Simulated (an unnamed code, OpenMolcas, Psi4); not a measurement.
How long does CCSD(T) take for TiH4O4?

TiH4O4 has 9 atoms, and is taken here with a charge of +1 and with spin multiplicity 2. A run at the CCSD(T)/def2-SVP level (107 basis functions) took 13 min in the unnamed code, on 1 thread of an Intel Xeon Platinum 8259CL (Cascade Lake).

Neighbour distances: Ti–O 1.80 Å, O–H 0.96 Å. Single points, run with Psi4 1.11. Settings: unrestricted.

Method      Basis                     Energy (hartree)  Correlation energy (hartree)  Notes
TPSS        def2-SVP (107 functions)  −1152.35126       –
HF          def2-SVP (107 functions)  −1149.63836       –                             also forces
B3LYP       6-31G* (107 functions)    −1152.53923       –                             Cartesian functions
HSE06       def2-SVP (107 functions)  −1151.77158       –                             also forces
ωB97M-V     def2-SVP (107 functions)  −1152.07101       –
DSD-PBEP86  def2-SVP (107 functions)  −1151.20724       –                             9 frozen orbitals; density fitting for correlation
MP2         def2-SVP (107 functions)  −1150.66680       −1.02843                      9 frozen orbitals
MP3         def2-SVP (107 functions)  −1150.65846       −1.02010                      9 frozen orbitals
CCSD        def2-SVP (107 functions)  −1150.70111       −1.06192                      9 frozen orbitals

No ratio to TPSS/def2-SVP is drawn for the higher levels, since the runs differ in hardware and settings. ⟨S²⟩ of the unrestricted determinant reaches 1.15, against 0.75 for a pure spin state. The T1 diagnostic reaches 0.068, so coupled cluster is less dependable here than usual.

The geometry is the same as above. Single points, run with OpenMolcas 26.06. Settings: def2-SVP (107 functions); unrestricted. Each run used 1 thread of an Intel Xeon 6975P-C (Granite Rapids).

Method  Energy (hartree)
PBE     −1151.74905
r²SCAN  −1152.10427
HF      −1149.63919
B3LYP   −1152.26769

⟨S²⟩ of the unrestricted determinant reaches 1.15, against 0.75 for a pure spin state.

The geometry is the same as above. Single points, computed with the unnamed code. Settings: def2-SVP (107 functions); unrestricted. Each one ran with 1 thread of an Intel Xeon Platinum 8259CL (Cascade Lake).

Method   Energy (hartree)  Correlation energy (hartree)  Wall time  Notes
PBE      −1151.75630       –                             79 s
r²SCAN   −1152.10434       –                             3.3 min
HF       −1149.64352       –                             83 s
B3LYP    −1152.26769       –                             2.5 min
MP2      −1150.68255       −1.03902                      1.7 min    9 frozen orbitals
CCSD(T)  −1150.74509       −1.10157                      13 min     9 frozen orbitals

No ratio to PBE is drawn for the higher levels, because of different settings or searches for a lower state. MP2 gives 94 % of the correlation energy of CCSD(T). The T1 diagnostic reaches 0.057, so coupled cluster is less dependable here than usual.

The CCSD(T)/def2-SVP run was launched with:
    dft run molecule.yaml --threads 1 --pin off --max-ram 3480MiB --events-out events.jsonl --progress --plain --runs-dir runs

Times are wall-clock times, each measured once on a host shared with other jobs, which makes it rough. The unnamed code was a development build of December 2026, and later builds may differ in speed. Unless noted, its times include a search for a lower state from other starts. The results hold for the settings shown, and need not be converged.
